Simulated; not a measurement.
# Timings for C4H8Ge: r²SCAN, CCSD(T) and more

C4H8Ge (SMILES C1=[CH][GeH2][CH2]C1) has 13 atoms, and is taken here as neutral and with spin multiplicity 1. A run at the CCSD(T)/def2-SVP level (128 basis functions) needed 24 s, on 2 threads of an Intel Xeon at 2.7 GHz. Every run below took under a minute.

Neighbour distances: Ge–C 1.95 to 1.99 Å, C–C 1.34 to 1.55 Å, Ge–H 1.55 Å, C–H 1.09 to 1.11 Å. Single points, computed with an electronic-structure code. Each run used 2 threads of an Intel Xeon at 2.7 GHz.
- MP2 (def2-TZVPP, 284 functions; 13 frozen orbitals): 13 s; energy −2232.44882 hartree, correlation energy −0.92240 hartree
- CCSD(T) (def2-SVP, 128 functions; 13 frozen orbitals): 24 s; energy −2231.94439 hartree, correlation energy −0.85185 hartree

No ratio is drawn from the two times, since the runs differ in settings.

Another geometry was used too. Neighbour distances: Ge–C 1.94 to 1.98 Å, C–C 1.33 to 1.54 Å, Ge–H 1.51 Å, C–H 1.08 to 1.09 Å. Single point, run with an electronic-structure code. Settings: def2-SVP (128 functions); no search from other starts. r²SCAN-D4 took 2.2 s on 2 threads of an Intel Xeon at 2.7 GHz. Result: energy −2233.73531 hartree.

The CCSD(T)/def2-SVP run was launched with `dft run input.yaml --threads 2 --pin off --max-ram 4350MiB --events-out events.jsonl --progress --plain --runs-dir runs`.

Each time is the wall time of a single run on a host shared with other jobs, which makes it rough. The times of the program are those of a development build of December 2026. Unless noted, its times include a search for a lower state from other starts. The results hold for the settings shown, and need not be converged.
